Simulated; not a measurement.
# C4H12Cu: results and run times by method

C4H12Cu has 17 atoms, and is taken here as neutral and with spin multiplicity 2. A run at the PBE0-D4/def2-TZVPD level (304 basis functions) needed 39 s, on 4 threads of an Intel Xeon 6975P-C (Granite Rapids). Every run below took under a minute.

Neighbour distances: Cu–C 2.00 Å, C–H 1.11 Å. Single points, run with an electronic-structure code. Settings: def2-TZVPD (304 functions); unrestricted; no search from other starts. Hardware for each run: 4 threads of an Intel Xeon 6975P-C (Granite Rapids).

| Method | Energy (hartree) | Wall time | Notes |
| --- | --- | --- | --- |
| PBE-D4 | −1799.63442 | 4.9 s | started from an earlier run |
| r²SCAN-D4 | −1799.98809 | 23 s | started from an earlier run |
| PBE0-D4 | −1799.63401 | 39 s |  |

No ratio to PBE-D4 is drawn for r²SCAN-D4 or PBE0-D4, because of different settings or a start from an earlier run.

The PBE0-D4 run was launched with `dft run in.yaml --threads 4 --pin off --events-out ev --progress --plain --max-ram 8704MiB`.

Times are wall-clock times, each measured once on a host shared with other jobs, which makes it rough. The times of the program are those of a development build of December 2026. The results hold for the settings shown, and need not be converged.
